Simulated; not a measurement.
# The cost of calculations on C2HBF

C2HBF (SMILES F[B-]1=C=C1) has 5 atoms, and is taken here with a charge of −1 and with spin multiplicity 1. A run at the CCSD(T)/def2-SVPD level (91 basis functions) finished in 6.6 s, on 1 thread of an Arm Neoverse V1. Every run below took under ten seconds.

Neighbour distances: B–F 1.39 Å, C–C 1.42 Å, B–C 1.44 to 1.51 Å, C–H 1.11 Å. Single points, computed with an electronic-structure code. Hardware for each run: 1 thread of an Arm Neoverse V1.

| Method | Basis | Energy (hartree) | Correlation energy (hartree) | HOMO–LUMO gap (eV) | Wall time | Notes |
| --- | --- | --- | --- | --- | --- | --- |
| PBE0 | def2-TZVPD (160 functions) | −201.32488 | – | 3.45 | 4.2 s | also forces |
| MP2 | def2-TZVPPD (168 functions) | −201.12192 | −0.65603 | – | 3.3 s | 4 frozen orbitals |
| CCSD(T) | def2-SVPD (91 functions) | −200.81724 | −0.58100 | – | 6.6 s | 4 frozen orbitals |

No ratio to PBE0/def2-TZVPD is drawn for MP2/def2-TZVPPD or CCSD(T)/def2-SVPD, since the runs differ in settings. The highest filled level lies above zero in at least one run, where the extra charge is then held only by the finite basis.

Another geometry was used too. Neighbour distances: B–F 1.42 Å, C–C 1.42 Å, B–C 1.45 to 1.55 Å, C–H 1.10 Å. Single point, computed with an electronic-structure code. Settings: def2-SVPD (91 functions); no search from other starts. r²SCAN-D4 took 2.0 s on 1 thread of an Arm Neoverse V1. Result: energy −201.21357 hartree.

The CCSD(T)/def2-SVPD run was launched with `dft run input.yaml --threads 1 --pin off --max-ram 2610MiB --events-out events.jsonl --progress --plain --runs-dir runs`.

Times are wall-clock times, each measured once on a shared host, where other jobs can slow it. The program was a development build of December 2026, and later builds may differ in speed. Unless noted, its times include a search for a lower state from other starts. The results hold for the settings shown, and need not be converged.
